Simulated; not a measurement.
# How long does r²SCAN take for C6H6OSi?

C6H6OSi (SMILES C#CC1=C[SiH2]C=C1O) has 14 atoms, and is taken here as neutral and with spin multiplicity 1. A run at the r²SCAN-D4/def2-SVP level (146 basis functions) needed 3.9 s, on 2 threads of an Arm Neoverse V1. Every run below took under ten seconds.

Neighbour distances include: Si–C 1.87 to 1.89 Å, C–O 1.36 Å, C–C 1.20 to 1.48 Å, Si–H 1.46 Å. Single points, run with an electronic-structure code. Each one ran with 2 threads of an Arm Neoverse V1.

| Method | Basis | Energy (hartree) | HOMO–LUMO gap (eV) | Wall time | Notes |
| --- | --- | --- | --- | --- | --- |
| r²SCAN-D4 | def2-SVP (146 functions) | −596.34140 | 2.86 | 3.9 s | no search from other starts |
| HF | STO-3G (50 functions) | −587.23167 | – | 0.38 s |  |

No ratio is drawn from the two times, since the runs differ in settings.

The r²SCAN-D4/def2-SVP run was launched with `dft run input.yaml --threads 2 --pin off --max-ram 5220MiB --events-out events.jsonl --progress --plain --runs-dir runs`.

Times are wall-clock times, each measured once on a shared host, where other jobs can slow it. The times of the program are those of a development build of December 2026. Unless noted, its times include a search for a lower state from other starts. Results belong to these settings; their convergence is not shown here.
